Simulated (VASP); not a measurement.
The cost of calculations on Cs2WO4

The system is a crystal of composition Cs2WO4. A run at the r²SCAN level (14 atoms, 5×5×4 k mesh) finished in 10 min in VASP, with 4 MPI ranks on an Intel Xeon Platinum 8488C (Sapphire Rapids).

Cell: 14 atoms, space group C2/m, edges of 6.466, 7.376 and 8.110 Å, angles of 67.1°, 90° and 116°, 22.39 Å³ per atom. Single point with forces and stress, computed with VASP 6.6.1. Settings: plane waves to 520 eV with PAW (Cs_sv, O, W_sv); a 5×5×4 k mesh; no spin polarisation. r²SCAN took 10 min with 4 MPI ranks on an Intel Xeon Platinum 8488C (Sapphire Rapids). Result: gap 4.21 eV, pressure −8.5 GPa, largest force 5.107 eV/Å.

The forces show that the atoms are well away from equilibrium. The time of r²SCAN includes a first step with PBE, which took 3.4 min.

Another cell: 14 atoms, space group C2/m, edges of 6.465, 7.352 and 8.078 Å, angles of 67°, 90° and 116.1°, 22.17 Å³ per atom. Single point with forces and stress, computed with VASP 6.6.1. Settings: plane waves to 600 eV with PAW (Cs_sv, O, W_sv); a 4×4×4 k mesh; no spin polarisation. LDA took 15 min with 1 MPI rank on an Intel Xeon. Result: gap 3.81 eV, pressure −10.8 GPa, largest force 4.653 eV/Å.

The forces show that the atoms are well away from equilibrium.

Each step of the r²SCAN run was launched with:
    mpirun -np 4 vasp_std > vasp.out

Times are wall-clock times, each measured once on a shared host, where other jobs can slow it. Gaps are read on the k mesh, which can miss the band edges. Results belong to these settings; their convergence is not shown here.
